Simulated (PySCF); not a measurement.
# C2H4BFS2 at 2 levels of theory: results, times and hardware

C2H4BFS2 (SMILES FB1SCCS1) has 10 atoms, and is taken here as neutral and with spin multiplicity 1. A TDDFT calculation at the PBE0/def2-SVPD level (169 basis functions) needed 20 s in PySCF, on 1 thread of an Arm Neoverse V1. Every run below took under a minute.

Neighbour distances include: C–S 1.84 Å, B–S 1.80 Å, B–F 1.32 Å, C–C 1.51 Å. TDDFT calculations with polarisability, run with PySCF 2.14.0 (with in-house routines). Settings: density fitting. Hardware for each run: 1 thread of an Arm Neoverse V1.
- PBE0 (def2-SVPD, 169 functions; 6 singlets and 2 triplets; also fields on a grid): 20 s; lowest singlet excitation 5.37 eV, HOMO–LUMO gap 6.81 eV
- mPW1PW91 (cc-pVDZ, 112 functions; 3 singlets and 2 triplets; continuum solvent, chloroform): 9.0 s; lowest singlet excitation 5.65 eV, HOMO–LUMO gap 7.06 eV

No ratio is drawn from the two times, since the runs differ in settings.

Each time is the wall time of a single run on a shared host, where other jobs can slow it. The results hold for the settings shown, and need not be converged.
